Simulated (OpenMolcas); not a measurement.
# How long does B3LYP take for C5H12Si?

C5H12Si (SMILES C=C[Si](C)(C)C) has 18 atoms, and is taken here as neutral and with spin multiplicity 3, which need not be its ground state. A run at the B3LYP/6-31G* level (112 basis functions) took 2.4 min in OpenMolcas, on 1 thread of an Arm Neoverse V1. Every run below took under five minutes.

Neighbour distances: Si–C 1.87 to 1.88 Å, C–C 1.33 Å, C–H 1.09 Å. Single points, computed with OpenMolcas 26.06. Settings: 6-31G* (112 functions); unrestricted. Hardware for each run: 1 thread of an Arm Neoverse V1.

| Method | Energy (hartree) | Dipole (D) | Wall time |
| --- | --- | --- | --- |
| PBE | −486.62540 | 0.36 | 2.4 min |
| revPBE | −486.94436 | 0.31 | 2.5 min |
| M06-L | −487.03855 | 0.12 | 3.6 min |
| r²SCAN | −486.92263 | 0.18 | 3.8 min |
| HF | −485.12725 | 0.08 | 21 s |
| B3LYP | −487.09847 | 0.14 | 2.4 min |
| M06-2X | −486.93735 | 0.04 | 3.5 min |
| PBE0 | −486.70784 | 0.10 | 2.1 min |

On like hardware and at like settings, r²SCAN took about 1.6 times as long as PBE, and PBE0 about 0.90 times. A ratio under one can come from fewer iterations or a quieter host.

The B3LYP run was launched with `pymolcas job.input > job.log`.

Each time is the wall time of a single run on a shared host, where other jobs can slow it. The results hold for the settings shown, and need not be converged.
